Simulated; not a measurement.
# The cost of calculations on Al8P8H22

Al8P8H22 has 38 atoms, and is taken here with a charge of −1 and with spin multiplicity 2. A run at the PBE0-D4/def2-TZVP level (724 basis functions) took 14 s, on one NVIDIA H100 GPU and 2 threads of an AMD EPYC 7R13 (Zen 3). Every run below took under a minute.

Neighbour distances: Al–P 2.38 to 2.47 Å, P–H 1.42 Å, Al–H 1.59 to 1.60 Å. Single points, run with an electronic-structure code. Settings: def2-TZVP (724 functions); unrestricted; no search from other starts; density fitting. Each one ran with one NVIDIA H100 GPU and 2 threads of an AMD EPYC 7R13 (Zen 3).

| Method | Energy (hartree) | Wall time | Notes |
| --- | --- | --- | --- |
| PBE-D4 | −4681.76576 | 14 s | started from an earlier run |
| PBE0-D4 | −4682.21166 | 14 s |  |

No ratio is drawn from the two times, since the runs differ in settings. The highest filled level lies above zero in at least one run, where the extra charge is then held only by the finite basis.

The PBE0-D4 run was launched with `dft run in.yaml --threads 2 --pin off --events-out ev --progress --plain --max-ram 32768MiB --backend cuda --devices 0, --max-vram 18GiB`.

Each time is the wall time of a single run on a shared host, where other jobs can slow it. Other jobs may have used the GPU too. The program was a development build of December 2026, and later builds may differ in speed. The results hold for the settings shown, and need not be converged.
